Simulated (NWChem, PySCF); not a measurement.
# C3H2FO: results and run times by method

C3H2FO (SMILES O=C[C]=CF) has 7 atoms, and is taken here as neutral and with spin multiplicity 2.

Neighbour distances: C–F 1.34 Å, C–O 1.22 Å, C–C 1.29 to 1.39 Å, C–H 1.09 to 1.11 Å. Single points with forces, computed with NWChem 7.3.0. Settings: unrestricted. Hardware for each run: 1 thread of an Intel Xeon Platinum 8488C (Sapphire Rapids).

| Method | Basis | Energy (hartree) | Correlation energy (hartree) | Dipole (D) | Wall time | Notes |
| --- | --- | --- | --- | --- | --- | --- |
| HF | 3-21G (49 functions) | −287.36239 | – | 2.50 | 5.7 s |  |
| B3LYP | 6-31G* (79 functions) | −290.45039 | – | 2.58 | 61 s | Cartesian functions |
| PBE0 | 3-21G (49 functions) | −288.53883 | – | 2.54 | 28 s |  |
| MP2 | def2-SVP (80 functions) | −289.41816 | −0.68606 | – | 44 s | 5 frozen orbitals |

No ratio to HF/3-21G is drawn for B3LYP/6-31G*, PBE0/3-21G or MP2/def2-SVP, since the runs differ in settings. ⟨S²⟩ of the unrestricted determinant reaches 1.14, against 0.75 for a pure spin state.

The geometry is the same as above. Single points, computed with PySCF 2.14.0. Settings: unrestricted. Each one ran with 1 thread of an Arm Neoverse V1.

| Method | Basis | Energy (hartree) | Correlation energy (hartree) | Notes |
| --- | --- | --- | --- | --- |
| MP2 | pc-2 (178 functions) | −289.93112 | −0.85931 | 5 frozen orbitals |
| CCSD(T) | pcseg-0 (49 functions) | −288.61870 | −0.51690 | 5 frozen orbitals |

⟨S²⟩ of the unrestricted determinant reaches 1.11, against 0.75 for a pure spin state.

The MP2/pc-2 run was launched with `OMP_NUM_THREADS=1 python calc.py`.

Each time is the wall time of a single run on a shared host, where other jobs can slow it. Results belong to these settings; their convergence is not shown here.
